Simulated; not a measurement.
# SiPH4O at 2 levels of theory: results, times and hardware

SiPH4O (SMILES [SiH2-]OP) has 7 atoms, and is taken here with a charge of −1 and with spin multiplicity 1. A run at the r²SCAN-D4/def2-SVPD level (103 basis functions) took 1.6 s, on 2 threads of an Arm Neoverse V1.

Neighbour distances: P–O 1.54 Å, Si–O 1.80 Å, P–H 1.41 to 1.43 Å, Si–H 1.49 to 1.50 Å. Single points, computed with an electronic-structure code. Each one ran with 2 threads of an Arm Neoverse V1.
- r²SCAN-D4 (def2-SVPD, 103 functions; no search from other starts): 1.6 s; energy −708.14422 hartree
- HF (STO-3G, 27 functions): 0.10 s; energy −698.45834 hartree

No ratio is drawn from the two times, since the runs differ in settings.

The r²SCAN-D4/def2-SVPD run was launched with `dft run input.yaml --threads 2 --pin off --max-ram 4350MiB --events-out events.jsonl --progress --plain --runs-dir runs`.

Each time is the wall time of a single run on a shared host, where other jobs can slow it. The program was a development build of December 2026, and later builds may differ in speed. Unless noted, its times include a search for a lower state from other starts. Results belong to these settings; their convergence is not shown here.
